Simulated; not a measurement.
C6H6FN2: results and run times by method

C6H6FN2 (SMILES C#CC[n+]1c[nH]c(F)c1) has 15 atoms, and is taken here with a charge of +1 and with spin multiplicity 1. A run at the CCSD(T)/def2-SVP level (156 basis functions) finished in 51 s, on 4 threads of an Arm Neoverse V2. Every run below took under a minute.

Neighbour distances include: C–F 1.30 Å, C–N 1.33 to 1.49 Å, C–C 1.21 to 1.45 Å, N–H 1.02 Å. Single points, computed with an electronic-structure code. Hardware for each run: 4 threads of an Arm Neoverse V2.

Method   Basis                       Energy (hartree)  Correlation energy (hartree)  Wall time  Notes
MP2      def2-TZVPP (363 functions)  −440.46873        −1.56887                      11 s       9 frozen orbitals
CCSD(T)  def2-SVP (156 functions)    −439.76625        −1.36892                      51 s       9 frozen orbitals

No cost ratio is given, since the runs differ in settings.

Another geometry was used too. Neighbour distances include: C–F 1.30 Å, C–N 1.32 to 1.45 Å, C–C 1.20 to 1.45 Å, N–H 1.01 Å. Single point, computed with an electronic-structure code. Settings: def2-SVP (156 functions); no search from other starts. r²SCAN-D4 took 2.0 s on 4 threads of an Arm Neoverse V2. Result: energy −440.69840 hartree.

The CCSD(T)/def2-SVP run was launched with:
    dft run input.yaml --threads 4 --pin off --max-ram 7830MiB --events-out events.jsonl --progress --plain --runs-dir runs

Each time is the wall time of a single run on a shared host, where other jobs can slow it. The times of the program are those of a development build of December 2026. Unless noted, its times include a search for a lower state from other starts. The results hold for the settings shown, and need not be converged.
